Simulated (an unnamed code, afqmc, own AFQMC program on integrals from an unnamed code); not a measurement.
AlNH at 14 levels of theory: results, times and hardware

AlNH has 3 atoms, and is taken here with a charge of +1 and with spin multiplicity 1. A run at the CCSDT(Q)/cc-pVTZ level (78 basis functions) took 14 s in the unnamed code, on one NVIDIA H100 GPU and 2 threads of an AMD EPYC 7R13 (Zen 3).

Neighbour distances: Al–N 1.74 Å, N–H 1.02 Å. Single points, run with the unnamed code.

Method          Basis                       Energy (hartree)  Correlation energy (hartree)  Wall time  Hardware                                            Notes
PBE             cc-pVTZ (78 functions)      −297.21586        –                             13 s       1 thread, AMD EPYC 7R13 (Zen 3)                     unrestricted
r²SCAN          cc-pVTZ (78 functions)      −297.36484        –                             13 s       1 thread, AMD EPYC 7R13 (Zen 3)                     unrestricted
HF              cc-pVTZ (78 functions)      −296.65235        –                             3.0 s      1 thread, AMD EPYC 7R13 (Zen 3)                     unrestricted
B3LYP           cc-pVTZ (78 functions)      −297.44062        –                             7.5 s      1 thread, AMD EPYC 7R13 (Zen 3)                     unrestricted
PBE0            cc-pVTZ (78 functions)      −297.24015        –                             6.0 s      1 thread, AMD EPYC 7R13 (Zen 3)                     unrestricted
ωB97M-V         cc-pVTZ (78 functions)      −297.38327        –                             29 s       1 thread, AMD EPYC 7R13 (Zen 3)                     unrestricted
B2PLYP          cc-pVTZ (78 functions)      −297.26318        –                             10 s       1 thread, AMD EPYC 7R13 (Zen 3)                     6 frozen orbitals; unrestricted
RPA@PBE         cc-pVTZ (78 functions)      −297.00091        −0.37357                      19 s       1 thread, AMD EPYC 7R13 (Zen 3)                     6 frozen orbitals; unrestricted
SC-NEVPT2(4,8)  6-31G (24 functions)        −296.67732        –                             4.6 s      1 thread, Arm Neoverse N1                           frozen core; also forces
CCSD(T)         cc-pVTZ (78 functions)      −296.87524        −0.30469                      6.0 s      1 thread, AMD EPYC 7R13 (Zen 3)                     6 frozen orbitals
CCSD(T)         def2-QZVPP (157 functions)  −296.89730        −0.31842                      5.5 s      1 × NVIDIA H100 + 1 thread, AMD EPYC 7R13 (Zen 3)   6 frozen orbitals
CCSDT(Q)        cc-pVTZ (78 functions)      −296.87733        −0.30679                      14 s       1 × NVIDIA H100 + 2 threads, AMD EPYC 7R13 (Zen 3)  6 frozen orbitals
CCSDTQ          cc-pVDZ (37 functions)      −296.80373        −0.26240                      4.1 s      1 × NVIDIA H100 + 1 thread, AMD EPYC 7R13 (Zen 3)   6 frozen orbitals
full CI         6-31G (24 functions)        −296.68896        –                             45 s       1 thread, Arm Neoverse N1                           6 frozen orbitals

No ratio to PBE/cc-pVTZ is drawn for the higher levels, because of different hardware or settings or searches for a lower state. ⟨S²⟩ of the unrestricted determinant reaches 1.01, against 0.00 for a pure spin state. CCSDT(Q)/cc-pVTZ lies 2.09 millihartree below CCSD(T)/cc-pVTZ. The T1 diagnostic reaches 0.076, so coupled cluster is less dependable here than usual.

The geometry is the same as above. Single point, computed with afqmc (an in-house AFQMC program). Settings: cc-pVDZ (37 functions); 8 correlated electrons; integrals made beforehand; AFQMC/CISD (phaseless, with the CISD trial state; statistical error 0.17 millihartree) on one NVIDIA H100 GPU and 2 threads of an AMD EPYC 7R13 (Zen 3). Result: energy −296.79984 hartree.

The CCSDT(Q)/cc-pVTZ run was launched with:
    dft run in.yaml --threads 2 --pin off --events-out ev --progress --plain --max-ram 24576MiB --backend cuda --devices 0, --max-vram 18GiB

Each time is the wall time of a single run on a host shared with other jobs, which makes it rough. Other jobs may have used the GPU too. The times of the unnamed code are those of a development build of December 2026. Unless noted, its times include a search for a lower state from other starts. The results hold for the settings shown, and need not be converged.
